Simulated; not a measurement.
# C5H5ClO: results and run times by method

C5H5ClO (SMILES OC1=C(Cl)C=CC1) has 12 atoms, and is taken here as neutral and with spin multiplicity 1. A run at the CCSD(T)/def2-SVP level (127 basis functions) needed 46 s, on 2 threads of an Intel Xeon at 2.5 GHz (Skylake/Cascade Lake).

Neighbour distances include: C–Cl 1.73 Å, C–O 1.34 Å, C–C 1.36 to 1.51 Å, O–H 0.97 Å. Single points, computed with an electronic-structure code. Each run used 2 threads of an Intel Xeon at 2.5 GHz (Skylake/Cascade Lake).
- MP2 (def2-TZVPP, 298 functions; 11 frozen orbitals): 32 s; energy −727.90626 hartree, correlation energy −1.22160 hartree
- CCSD(T) (def2-SVP, 127 functions; 11 frozen orbitals): 46 s; energy −727.28257 hartree, correlation energy −1.06073 hartree

No ratio is drawn from the two times, since the runs differ in settings.

Another geometry was used too. Neighbour distances include: C–Cl 1.73 Å, C–O 1.35 Å, C–C 1.34 to 1.50 Å, O–H 0.97 Å. Single point, computed with an electronic-structure code. Settings: def2-SVP (127 functions); no search from other starts. r²SCAN-D4 took 4.5 s on 2 threads of an Intel Xeon at 2.5 GHz (Skylake/Cascade Lake). Result: energy −728.40623 hartree, HOMO–LUMO gap 3.74 eV.

The CCSD(T)/def2-SVP run was launched with `dft run input.yaml --threads 2 --pin off --max-ram 5220MiB --events-out events.jsonl --progress --plain --runs-dir runs`.

Times are wall-clock times, each measured once on a shared host, where other jobs can slow it. The times of the program are those of a development build of December 2026. Unless noted, its times include a search for a lower state from other starts. The results hold for the settings shown, and need not be converged.
